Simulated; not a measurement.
# Cd15PS16: results and run times by method

The system is a supercell of composition Cd15PS16. A run at the HSE06 level (32 atoms, 1×1×1 shifted k mesh) needed 64 s, on one NVIDIA H100 GPU and 2 threads of an AMD EPYC 7R13 (Zen 3), building on an earlier run. Every run below took under five minutes.

Cell: 32 atoms, edges of 8.328, 8.328 and 13.535 Å, angles of 90°, 90° and 120°, 25.40 Å³ per atom. Single points with forces, run with an electronic-structure code. Settings: a 1×1×1 shifted k mesh; spin-polarised; total moment held. Hardware for each run: one NVIDIA H100 GPU and 2 threads of an AMD EPYC 7R13 (Zen 3).
- PBE (plane waves to 550 eV with PAW (an earlier set)): 27 s; gap 0.80 eV, largest force 0.024 eV/Å, net moment 1.00 μB
- r²SCAN (plane waves to 500 eV with PAW (an earlier set)): 29 s; gap 1.28 eV, largest force 0.247 eV/Å, net moment 1.00 μB
- HSE06 (plane waves to 420 eV with PAW (an earlier set); started from an earlier run; also populations, field gradients and analysis of states): 64 s; largest force 0.359 eV/Å

No ratio to PBE is drawn for r²SCAN or HSE06, since the runs differ in settings. At one k point in this cell, the results of HSE06 may be off.

Each time is the wall time of a single run on a host shared with other jobs, which makes it rough. Other jobs may have used the GPU too. The program was a development build of December 2026, and later builds may differ in speed. With spin, its times can include a search for a lower state. Gaps lie between the cell's highest filled and lowest empty level on the k mesh. The 1×1×1 mesh is coarse, and a denser one would cost more. The results hold for the settings shown, and need not be converged.
